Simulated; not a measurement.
# The cost of calculations on C4H7BN2

C4H7BN2 (SMILES Bc1ncc(C)[nH]1) has 14 atoms, and is taken here as neutral and with spin multiplicity 1. A run at the CCSD(T)/def2-SVP level (133 basis functions) took 16 s, on 2 threads of an Intel Xeon 6975P-C (Granite Rapids). Every run below took under a minute.

Neighbour distances include: C–N 1.34 to 1.38 Å, C–C 1.40 to 1.48 Å, B–C 1.52 Å, N–H 1.01 Å. Single points, computed with an electronic-structure code. Each one ran with 2 threads of an Intel Xeon 6975P-C (Granite Rapids).

| Method | Basis | Energy (hartree) | Correlation energy (hartree) | Wall time | Notes |
| --- | --- | --- | --- | --- | --- |
| MP2 | def2-TZVPP (315 functions) | −290.37525 | −1.15185 | 11 s | 7 frozen orbitals |
| CCSD(T) | def2-SVP (133 functions) | −289.93177 | −1.02878 | 16 s | 7 frozen orbitals |

No cost ratio is given, since the runs differ in settings.

Another geometry was used too. Neighbour distances include: C–N 1.33 to 1.38 Å, C–C 1.38 to 1.48 Å, B–C 1.52 Å, N–H 1.01 Å. Single point, run with an electronic-structure code. Settings: def2-SVP (133 functions); no search from other starts. r²SCAN-D4 took 1.7 s on 2 threads of an Intel Xeon 6975P-C (Granite Rapids). Result: energy −290.59807 hartree, HOMO–LUMO gap 3.72 eV.

The CCSD(T)/def2-SVP run was launched with `dft run input.yaml --threads 2 --pin off --max-ram 5220MiB --events-out events.jsonl --progress --plain --runs-dir runs`.

Times are wall-clock times, each measured once on a shared host, where other jobs can slow it. The times of the program are those of a development build of December 2026. Unless noted, its times include a search for a lower state from other starts. The results hold for the settings shown, and need not be converged.
